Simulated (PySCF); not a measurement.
# C3H8O3SSi at 2 levels of theory: results, times and hardware

C3H8O3SSi (SMILES O=S(=O)(O)C1C[SiH2]C1) has 16 atoms, and is taken here as neutral and with spin multiplicity 1. An NMR calculation at the PBE0/pcSseg-1 level (190 basis functions) finished in 25 s in PySCF, on 1 thread of an Arm Neoverse V2. Every run below took under a minute.

Neighbour distances include: S–O 1.45 to 1.63 Å, C–S 1.79 Å, Si–C 1.91 Å, C–C 1.55 Å. NMR calculations, computed with PySCF 2.14.0 (with in-house routines). Settings: pcSseg-1 (190 functions); density fitting. Hardware for each run: 1 thread of an Arm Neoverse V2.

| Method | Mean C shielding (ppm) | Mean H shielding (ppm) | HOMO–LUMO gap (eV) | Wall time | Notes |
| --- | --- | --- | --- | --- | --- |
| PBE0 | 154.1 | 27.91 | 8.77 | 25 s | continuum solvent, water |
| mPW1PW91 | 153.3 | 28.24 | 8.79 | 25 s |  |

No ratio is drawn from the two times, since the runs differ in settings.

Each time is the wall time of a single run on a host shared with other jobs, which makes it rough. The results hold for the settings shown, and need not be converged.
